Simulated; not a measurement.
# The cost of calculations on La4O6

La4O6 has 10 atoms, and is taken here as neutral and with spin multiplicity 5, which need not be its ground state. A run at the PBE-QIDH/def2-TZVP level (346 basis functions) finished in 2.0 min, on 4 threads of an Arm Neoverse V1, building on an earlier run.

Neighbour distances: La–La 3.54 to 4.61 Å, La–O 2.22 to 2.64 Å. Single points, computed with an electronic-structure code. Settings: def2-TZVP (346 functions); unrestricted; no search from other starts; core potential; started from an earlier run. Each one ran with 4 threads of an Arm Neoverse V1.

| Method | Energy (hartree) | Wall time | Notes |
| --- | --- | --- | --- |
| PBE-D4 | −577.94311 | 32 s |  |
| r²SCAN-D4 | −578.15477 | 89 s |  |
| PBE0-D4 | −577.77906 | 3.7 min |  |
| r²SCANh-D4 | −578.05503 | 5.1 min |  |
| PBE-QIDH | −577.39674 | 2.0 min | 6 frozen orbitals |

No ratio to PBE-D4 is drawn for the higher levels, because of a start from an earlier run.

The PBE-QIDH run was launched with `dft run in.yaml --threads 4 --pin off --events-out ev --progress --plain --max-ram 6963MiB`.

Each time is the wall time of a single run on a host shared with other jobs, which makes it rough. The times of the program are those of a development build of December 2026. Results belong to these settings; their convergence is not shown here.
